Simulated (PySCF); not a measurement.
# CH9BGe2O2: results and run times by method

CH9BGe2O2 (SMILES O[B](O)[GeH2][CH2][GeH3]) has 15 atoms, and is taken here as neutral and with spin multiplicity 1. An NMR calculation at the PBE0/pcSseg-1 level (195 basis functions) needed 35 s in PySCF, on 1 thread of an Arm Neoverse V1. Every run below took under a minute.

Neighbour distances include: Ge–C 1.95 to 1.97 Å, B–Ge 2.08 Å, B–O 1.36 Å, Ge–H 1.54 to 1.55 Å. NMR calculations, run with PySCF 2.14.0 (with in-house routines). Settings: pcSseg-1 (195 functions); density fitting. Hardware for each run: 1 thread of an Arm Neoverse V1.

| Method | Mean C shielding (ppm) | Mean H shielding (ppm) | HOMO–LUMO gap (eV) | Wall time | Notes |
| --- | --- | --- | --- | --- | --- |
| CAM-B3LYP | 197.1 | 28.44 | 10.50 | 49 s |  |
| PBE0 | 199.4 | 28.06 | 8.15 | 35 s | continuum solvent, methanol |

No ratio is drawn from the two times, since the runs differ in settings.

Each time is the wall time of a single run on a host shared with other jobs, which makes it rough. The results hold for the settings shown, and need not be converged.
